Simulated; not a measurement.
# How long does HSE06 take for YIn15O24?

The system is a periodic cell of composition YIn15O24. A run at the HSE06 level (80 atoms, 1×1×1 k mesh) finished in 41 s, on one NVIDIA H100 GPU and 4 threads of an AMD EPYC 7R13 (Zen 3).

Cell: 80 atoms, space group P1, edges of 10.188 Å, angles of 90°, 13.22 Å³ per atom. Single point with forces, populations and analysis of states, computed with an electronic-structure code. Settings: plane waves to 420 eV with PAW; a 1×1×1 k mesh; no spin polarisation. HSE06 took 41 s on one NVIDIA H100 GPU and 4 threads of an AMD EPYC 7R13 (Zen 3). Result: gap 2.77 eV, largest force 0.164 eV/Å.

Starting cell: 80 atoms, space group P1, edges of 10.184 Å, angles of 90°, 13.20 Å³ per atom. Relaxation of the atoms and part of the cell, run with an electronic-structure code. Further output: populations. Settings: plane waves to 420 eV with PAW; a 1×1×1 shifted k mesh; no spin polarisation. PBEsol took 5.9 s on one NVIDIA H100 GPU and 4 threads of an AMD EPYC 7R13 (Zen 3). Result: relaxed volume 13.22 Å³/atom, gap 3.74 eV.

The HSE06 run was launched with `dft run in.yaml --threads 4 --pin off --max-ram 42750MiB --runs-dir r --events-out ev --progress --plain --backend cuda --devices 0, --max-vram 37GiB`.

Times are wall-clock times, each measured once on a host shared with other jobs, which makes it rough. Other jobs may have used the GPU too. The times of the program are those of a development build of December 2026. Gaps are read on the k mesh, which can miss the band edges. The results hold for the settings shown, and need not be converged.
